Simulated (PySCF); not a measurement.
Timings for C5H7F: KT3 and PBE0

C5H7F (SMILES C=C1CCC1F) has 13 atoms, and is taken here as neutral and with spin multiplicity 1. An NMR calculation at the PBE0/pcSseg-1 level (137 basis functions) needed 12 s in PySCF, on 1 thread of an AMD EPYC 7B13 (Zen 3). Every run below took under a minute.

Neighbour distances: C–F 1.38 Å, C–C 1.32 to 1.54 Å, C–H 1.08 to 1.10 Å. NMR calculations with field gradients, computed with PySCF 2.14.0 (with in-house routines). Settings: density fitting. Each run used 1 thread of an AMD EPYC 7B13 (Zen 3).

Method  Basis                     Mean C shielding (ppm)  Mean H shielding (ppm)  HOMO–LUMO gap (eV)  Wall time
KT3     3-21G (68 functions)      134.6                   29.51                   5.43                6.8 s
PBE0    pcSseg-1 (137 functions)  102.4                   27.91                   7.28                12 s

No ratio is drawn from the two times, since the runs differ in settings.

Times are wall-clock times, each measured once on a host shared with other jobs, which makes it rough. Results belong to these settings; their convergence is not shown here.
